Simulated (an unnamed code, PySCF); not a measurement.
# CH5B2Br at 2 levels of theory: results, times and hardware

CH5B2Br (SMILES BCBBr) has 9 atoms, and is taken here as neutral and with spin multiplicity 3, which need not be its ground state. A run at the MP2/def2-SVP level (99 basis functions) needed 10 s in PySCF, on 1 thread of an Arm Neoverse N1.

Neighbour distances: B–Br 1.92 Å, B–C 1.56 Å, C–H 1.10 to 1.12 Å, B–H 1.21 to 1.22 Å. Single point, run with the unnamed code. Settings: def2-TZVPD (213 functions); unrestricted; PBE0. Result: energy −2664.42417 hartree.

Another geometry was used too. Neighbour distances: B–Br 1.86 Å, B–C 1.57 to 1.58 Å, C–H 1.09 Å, B–H 1.17 Å. Single point, run with PySCF 2.14.0. Settings: def2-SVP (99 functions); unrestricted. MP2 (4 frozen orbitals) took 10 s on 1 thread of an Arm Neoverse N1. Result: energy −2662.59040 hartree, correlation energy −0.58447 hartree.

The MP2/def2-SVP run was launched with `OMP_NUM_THREADS=1 python input.py`.

Each time is the wall time of a single run on a shared host, where other jobs can slow it. The unnamed code was a development build of December 2026. The results hold for the settings shown, and need not be converged.
